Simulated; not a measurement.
# C3H5Ge: results and run times by method

C3H5Ge (SMILES [CH2]1[CH]2[CH2][Ge+]12) has 9 atoms, and is taken here with a charge of +1 and with spin multiplicity 1. A run at the CCSD(T)/def2-SVP level (99 basis functions) needed 12 s, on 2 threads of an Intel Xeon at 2.5 GHz (Skylake/Cascade Lake). Every run below took under a minute.

Neighbour distances: Ge–C 2.18 to 2.27 Å, C–C 1.42 Å, C–H 1.09 to 1.10 Å. Single points, run with an electronic-structure code. Each run used 2 threads of an Intel Xeon at 2.5 GHz (Skylake/Cascade Lake).

| Method | Basis | Energy (hartree) | Correlation energy (hartree) | HOMO–LUMO gap (eV) | Wall time | Notes |
| --- | --- | --- | --- | --- | --- | --- |
| PBE0 | def2-TZVPD (210 functions) | −2193.66089 | – | 4.65 | 13 s | also forces |
| MP2 | def2-TZVPP (211 functions) | −2192.34565 | −0.70775 | – | 12 s | 12 frozen orbitals |
| CCSD(T) | def2-SVP (99 functions) | −2191.89937 | −0.65906 | – | 12 s | 12 frozen orbitals |

No ratio to PBE0/def2-TZVPD is drawn for MP2/def2-TZVPP or CCSD(T)/def2-SVP, since the runs differ in settings.

Another geometry was used too. Neighbour distances: Ge–C 2.15 to 2.28 Å, C–C 1.42 Å, C–H 1.09 Å. Single point, run with an electronic-structure code. Settings: def2-SVP (99 functions); no search from other starts. r²SCAN-D4 took 2.8 s on 2 threads of an Intel Xeon at 2.5 GHz (Skylake/Cascade Lake). Result: energy −2193.59201 hartree, HOMO–LUMO gap 3.29 eV.

The CCSD(T)/def2-SVP run was launched with `dft run input.yaml --threads 2 --pin off --max-ram 4350MiB --events-out events.jsonl --progress --plain --runs-dir runs`.

Each time is the wall time of a single run on a shared host, where other jobs can slow it. The program was a development build of December 2026, and later builds may differ in speed. Unless noted, its times include a search for a lower state from other starts. Results belong to these settings; their convergence is not shown here.
